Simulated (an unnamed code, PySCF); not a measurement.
# Timings for C6H7NSi: CCSD(T) and more

C6H7NSi (SMILES C#C[SiH2]n1cccc1) has 15 atoms, and is taken here as neutral and with spin multiplicity 1. A run at the CCSD(T)/def2-SVP level (151 basis functions) needed 9.3 s in the unnamed code, on 4 threads of an AMD EPYC 9R45 (Zen 5).

Neighbour distances include: Si–N 1.75 Å, Si–C 1.85 Å, C–N 1.37 Å, C–C 1.20 to 1.42 Å. NMR calculations, run with PySCF 2.14.0 (with in-house routines). Settings: density fitting. Each one ran with 1 thread of an Intel Xeon 6975P-C (Granite Rapids).

| Method | Basis | Mean C shielding (ppm) | Mean H shielding (ppm) | HOMO–LUMO gap (eV) | Notes |
| --- | --- | --- | --- | --- | --- |
| OLYP | 6-31++G** (190 functions) | 96.1 | 26.17 | 3.68 |  |
| PBE0 | pcSseg-1 (178 functions) | 73.2 | 26.06 | 5.71 | also field gradients and fields on a grid |

Another geometry was used too. Neighbour distances include: Si–N 1.76 Å, Si–C 1.83 Å, C–N 1.38 Å, C–C 1.22 to 1.43 Å. Single points, run with the unnamed code. Hardware for each run: 4 threads of an AMD EPYC 9R45 (Zen 5).

| Method | Basis | Energy (hartree) | Correlation energy (hartree) | Wall time | Notes |
| --- | --- | --- | --- | --- | --- |
| MP2 | def2-TZVPP (357 functions) | −575.99357 | −1.25706 | 3.9 s | 12 frozen orbitals |
| CCSD(T) | def2-SVP (151 functions) | −575.44300 | −1.12889 | 9.3 s | 12 frozen orbitals |

No cost ratio is given, since the runs differ in settings.

Neighbour distances include: Si–N 1.75 Å, Si–C 1.85 Å, C–N 1.37 Å, C–C 1.20 to 1.42 Å. Single point, run with the unnamed code. Settings: def2-SVP (151 functions); no search from other starts. r²SCAN-D4 took 0.76 s on 4 threads of an AMD EPYC 9R45 (Zen 5). Result: energy −576.53831 hartree.

The CCSD(T)/def2-SVP run was launched with `dft run input.yaml --threads 4 --pin off --max-ram 7830MiB --events-out events.jsonl --progress --plain --runs-dir runs`.

Each time is the wall time of a single run on a shared host, where other jobs can slow it. The times of the unnamed code are those of a development build of December 2026. Unless noted, its times include a search for a lower state from other starts. The results hold for the settings shown, and need not be converged.
